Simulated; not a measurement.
# How long does HSE06 take for Cu2Ga30As32?

The system is a supercell of composition Cu2Ga30As32. A run at the HSE06 level (64 atoms, 1×1×1 shifted k mesh) took 90 s, on one NVIDIA H100 GPU and 4 threads of an AMD EPYC 7R13 (Zen 3). Every run below took under five minutes.

Cell: 64 atoms, edges of 11.320 Å, angles of 90°, 22.67 Å³ per atom. Single points with forces, populations and analysis of states, run with an electronic-structure code. Settings: a 1×1×1 shifted k mesh; no spin polarisation; symmetry off. Each run used one NVIDIA H100 GPU and 4 threads of an AMD EPYC 7R13 (Zen 3).

| Method | Basis | Gap (eV) | Largest force (eV/Å) | Wall time |
| --- | --- | --- | --- | --- |
| r²SCAN | PAW, 500 eV | 0.25 | 0.203 | 14 s |
| HSE06 | PAW, 420 eV | – | 0.270 | 90 s |

No cost ratio is given, since the runs differ in settings. At one k point in this cell, the results of HSE06 may be off.

The HSE06 run was launched with `dft run in.yaml --threads 4 --pin off --max-ram 42750MiB --runs-dir r --events-out ev --progress --plain --backend cuda --devices 0, --max-vram 37GiB`.

Each time is the wall time of a single run on a host shared with other jobs, which makes it rough. Other jobs may have used the GPU too. The times of the program are those of a development build of December 2026. Gaps lie between the cell's highest filled and lowest empty level on the k mesh. The results hold for the settings shown, and need not be converged.
